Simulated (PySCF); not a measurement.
# How long does B3LYP take for C9H12N2O5?

C9H12N2O5 (SMILES O=c1ccn(C2CC(O)C(CO)O2)c(=O)[nH]1) has 28 atoms, and is taken here as neutral and with spin multiplicity 1. An NMR calculation at the B3LYP/pcSseg-1 level (332 basis functions) needed 2.6 min in PySCF, on 1 thread of an Intel Xeon at 2.3 GHz. Every run below took under five minutes.

Neighbour distances include: C–O 1.21 to 1.43 Å, C–N 1.37 to 1.46 Å, C–C 1.34 to 1.55 Å, O–H 0.96 to 0.97 Å. NMR calculations, run with PySCF 2.14.0 (with in-house routines). Settings: pcSseg-1 (332 functions); density fitting. Hardware for each run: 1 thread of an Intel Xeon at 2.3 GHz.
- PBE: 4.1 min; mean C shielding 75.2 ppm, mean H shielding 27.20 ppm, HOMO–LUMO gap 3.41 eV
- B3LYP: 2.6 min; mean C shielding 73.4 ppm, mean H shielding 27.43 ppm, HOMO–LUMO gap 5.43 eV
- PBE0: 3.0 min; mean C shielding 79.9 ppm, mean H shielding 27.31 ppm, HOMO–LUMO gap 5.88 eV

On like hardware and at like settings, PBE0 took about 0.75 times as long as PBE. A ratio under one can come from fewer iterations or a quieter host.

Times are wall-clock times, each measured once on a shared host, where other jobs can slow it. The results hold for the settings shown, and need not be converged.
